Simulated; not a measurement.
# The cost of calculations on CH2BGaO2S

CH2BGaO2S has 8 atoms, and is taken here with a charge of −1 and with spin multiplicity 2. A run at the ωB97M-V/aug-cc-pVTZ level (339 basis functions) finished in 72 s, on 4 threads of an Intel Xeon 6975P-C (Granite Rapids).

Neighbour distances include: Ga–O 2.10 Å, Ga–C 2.05 Å, Ga–B 2.17 Å, C–S 1.60 Å. Single point with forces, computed with an electronic-structure code. Settings: def2-SVP (116 functions); unrestricted. B2PLYP (18 frozen orbitals) took 24 s on 4 threads of an Intel Xeon 6975P-C (Granite Rapids). Result: energy −2536.44638 hartree.

Another geometry was used too. Neighbour distances include: Ga–O 2.21 Å, Ga–C 1.81 Å, Ga–B 2.47 Å, C–S 1.40 Å. The geometry need not be a minimum. Single point with forces, computed with an electronic-structure code. Settings: aug-cc-pVTZ (339 functions); restricted open-shell. ωB97M-V took 72 s on 4 threads of an Intel Xeon 6975P-C (Granite Rapids). Result: energy −2537.31480 hartree.

The ωB97M-V/aug-cc-pVTZ run was launched with `dft run in.yaml --threads 4 --pin off --events-out ev --progress --plain --max-ram 10444MiB`.

Each time is the wall time of a single run on a shared host, where other jobs can slow it. The program was a development build of December 2026, and later builds may differ in speed. Unless noted, its times include a search for a lower state from other starts. Results belong to these settings; their convergence is not shown here.
